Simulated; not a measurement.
# Hf31TiO63: results and run times by method

The system is a supercell of composition Hf31TiO63. A run at the HSE06 level (95 atoms, 1×1×1 k mesh) took 33 s, on one NVIDIA H100 GPU and 4 threads of an AMD EPYC 7R13 (Zen 3). Every run below took under a minute.

Cell: 95 atoms, edges of 10.323, 10.425 and 10.705 Å, angles of 90°, 99.7° and 90°, 11.96 Å³ per atom. Single points with forces, run with an electronic-structure code. Settings: no spin polarisation. Each run used one NVIDIA H100 GPU and 4 threads of an AMD EPYC 7R13 (Zen 3).

| Method | Basis | k mesh | Gap (eV) | Largest force (eV/Å) | Wall time |
| --- | --- | --- | --- | --- | --- |
| PBE | PAW (an earlier set), 420 eV | 1×1×1 shifted | 0.82 | 0.041 | 7.6 s |
| r²SCAN | PAW (an earlier set), 500 eV | 1×1×1 | 1.18 | 0.205 | 5.3 s |
| HSE06 | PAW (an earlier set), 420 eV | 1×1×1 | 2.28 | 0.278 | 33 s |

No ratio to PBE is drawn for r²SCAN or HSE06, since the runs differ in settings.

Times are wall-clock times, each measured once on a host shared with other jobs, which makes it rough. Other jobs may have used the GPU too. The times of the program are those of a development build of December 2026. Gaps lie between the cell's highest filled and lowest empty level on the k mesh. The results hold for the settings shown, and need not be converged.
